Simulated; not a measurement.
# Si3H4Te: results and run times by method

Si3H4Te (SMILES [SiH]#[Si][Te][SiH3]) has 8 atoms, and is taken here as neutral and with spin multiplicity 1. A run at the r²SCAN-D4/def2-SVP level (100 basis functions) took 0.95 s, on 2 threads of an Intel Xeon 6975P-C (Granite Rapids). Every run below took under ten seconds.

Neighbour distances: Si–Te 2.45 to 2.57 Å, Si–Si 2.27 Å, Si–H 1.45 to 1.52 Å. Single points, run with an electronic-structure code. Each one ran with 2 threads of an Intel Xeon 6975P-C (Granite Rapids).

| Method | Basis | Energy (hartree) | HOMO–LUMO gap (eV) | Wall time | Notes |
| --- | --- | --- | --- | --- | --- |
| r²SCAN-D4 | def2-SVP (100 functions) | −1138.58420 | 1.24 | 0.95 s | no search from other starts; core potential |
| HF | STO-3G (58 functions) | −7406.21213 | – | 0.32 s |  |

No cost ratio is given, since the runs differ in settings.

The r²SCAN-D4/def2-SVP run was launched with `dft run input.yaml --threads 2 --pin off --max-ram 4350MiB --events-out events.jsonl --progress --plain --runs-dir runs`.

Times are wall-clock times, each measured once on a shared host, where other jobs can slow it. The times of the program are those of a development build of December 2026. Unless noted, its times include a search for a lower state from other starts. The results hold for the settings shown, and need not be converged.
